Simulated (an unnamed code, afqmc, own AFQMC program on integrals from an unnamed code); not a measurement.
# The cost of calculations on CH6BrFOSiTi

CH6BrFOSiTi has 12 atoms, and is taken here as neutral and with spin multiplicity 1. A run at the CCSD(T)/def2-TZVPP level (331 basis functions) needed 6.0 s in the unnamed code, on one NVIDIA H100 GPU and 1 thread of an AMD EPYC 7R13 (Zen 3).

Neighbour distances include: Ti–Br 2.36 Å, Ti–F 1.74 Å, Ti–O 1.75 Å, Ti–C 2.03 Å. Single points, computed with the unnamed code. Each one ran with one NVIDIA H100 GPU and 1 thread of an AMD EPYC 7R13 (Zen 3).

| Method | Basis | Energy (hartree) | Correlation energy (hartree) | Wall time | Notes |
| --- | --- | --- | --- | --- | --- |
| PBE | def2-TZVP (259 functions) | −3929.26023 | – | 2.2 s | unrestricted |
| r²SCAN | def2-TZVP (259 functions) | −3930.08367 | – | 3.5 s | unrestricted |
| HF | def2-SVP (153 functions) | −3924.94782 | – | 4.2 s | unrestricted |
| B3LYP | def2-TZVP (259 functions) | −3930.31884 | – | 2.5 s | unrestricted |
| PBE0 | def2-TZVP (259 functions) | −3929.38697 | – | 2.8 s | unrestricted |
| ωB97M-V | def2-TZVP (259 functions) | −3929.93344 | – | 6.0 s | unrestricted |
| B2PLYP | def2-TZVP (259 functions) | −3929.30967 | – | 3.9 s | 31 frozen orbitals; unrestricted |
| MP2 | def2-QZVPP (603 functions) | −3927.04715 | −1.20169 | 8.5 s | 31 frozen orbitals |
| CCSD(T) | def2-TZVPP (331 functions) | −3926.96342 | −1.20195 | 6.0 s | 31 frozen orbitals |

No ratio to PBE/def2-TZVP is drawn for the higher levels, because of different settings or searches for a lower state.

The geometry is the same as above. Single point, computed with afqmc (an in-house AFQMC program). Settings: def2-SVP (153 functions); 38 correlated electrons; integrals made beforehand. AFQMC/CISD (phaseless, with the CISD trial state; statistical error 0.80 millihartree) result: energy −3925.90714 hartree.

The CCSD(T)/def2-TZVPP run was launched with `dft run in.yaml --threads 1 --pin off --events-out ev --progress --plain --max-ram 16896MiB --backend cuda --devices 0, --max-vram 18GiB`.

Times are wall-clock times, each measured once on a shared host, where other jobs can slow it. Other jobs may have used the GPU too. The unnamed code was a development build of December 2026, and later builds may differ in speed. Unless noted, its times include a search for a lower state from other starts. The results hold for the settings shown, and need not be converged.
